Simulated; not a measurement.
# How long does r²SCAN take for NaTaGeO5?

The system is a periodic cell of composition NaTaGeO5. A run at the r²SCAN level (32 atoms, 4×3×3 k mesh) needed 4.0 min, on 1 thread of an Arm Neoverse V1. Every run below took under ten minutes.

Starting cell: 32 atoms, space group P2_1/c, edges of 6.838, 8.930 and 7.414 Å, angles of 90°, 114.8° and 90°, 12.84 Å³ per atom. Relaxation of the atoms, computed with an electronic-structure code. Further output: populations and field gradients. Settings: plane waves to 420 eV with PAW; a 4×3×3 k mesh; no spin polarisation. PBE took 7.6 min on 1 thread of an Arm Neoverse V1. Result: gap 3.45 eV.

Another cell: 32 atoms, edges of 6.838, 8.930 and 7.414 Å, angles of 90°, 114.8° and 90°, 12.84 Å³ per atom. Single point with forces, stress, populations, fields on a grid and field gradients, run with an electronic-structure code. Settings: plane waves to 500 eV with PAW; a 4×3×3 k mesh; no spin polarisation. r²SCAN took 4.0 min on 1 thread of an Arm Neoverse V1. Result: gap 3.94 eV, pressure −2.2 GPa, largest force 0.422 eV/Å.

The r²SCAN run was launched with `dft run input.yaml --threads 1 --pin off --max-ram 3072MiB --backend cpu --events-out ev --progress --plain --runs-dir out`.

Each time is the wall time of a single run on a shared host, where other jobs can slow it. The times of the program are those of a development build of December 2026. Gaps are read on the k mesh, which can miss the band edges. The results hold for the settings shown, and need not be converged.
